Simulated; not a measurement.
# CsPbI3 at 2 levels of theory: results, times and hardware

The system is a periodic cell of composition CsPbI3. A run at the HSE06 level (40 atoms, 1×1×1 k mesh) took 64 s, on one NVIDIA H100 GPU and 4 threads of an AMD EPYC 7R13 (Zen 3). Every run below took under five minutes.

Cell: 40 atoms, space group Pm-3m, edges of 12.460 Å, angles of 90°, 48.36 Å³ per atom. Single points with forces, populations and analysis of states, computed with an electronic-structure code. Settings: a 1×1×1 k mesh; no spin polarisation.
- r²SCAN (plane waves to 500 eV with PAW; also fields on a grid): 62 s on 4 threads of an AMD EPYC 7R13 (Zen 3); gap 1.52 eV
- HSE06 (plane waves to 420 eV with PAW): 64 s on one NVIDIA H100 GPU and 4 threads of an AMD EPYC 7R13 (Zen 3); gap 1.78 eV

No cost ratio is given, since the runs differ in hardware and settings.

The HSE06 run was launched with `dft run in.yaml --threads 4 --pin off --max-ram 61750MiB --runs-dir r --events-out ev --progress --plain --backend cuda --devices 0, --max-vram 37GiB`.

Times are wall-clock times, each measured once on a host shared with other jobs, which makes it rough. Other jobs may have used the GPU too. The times of the program are those of a development build of December 2026. Gaps are read on the k mesh, which can miss the band edges. The results hold for the settings shown, and need not be converged.
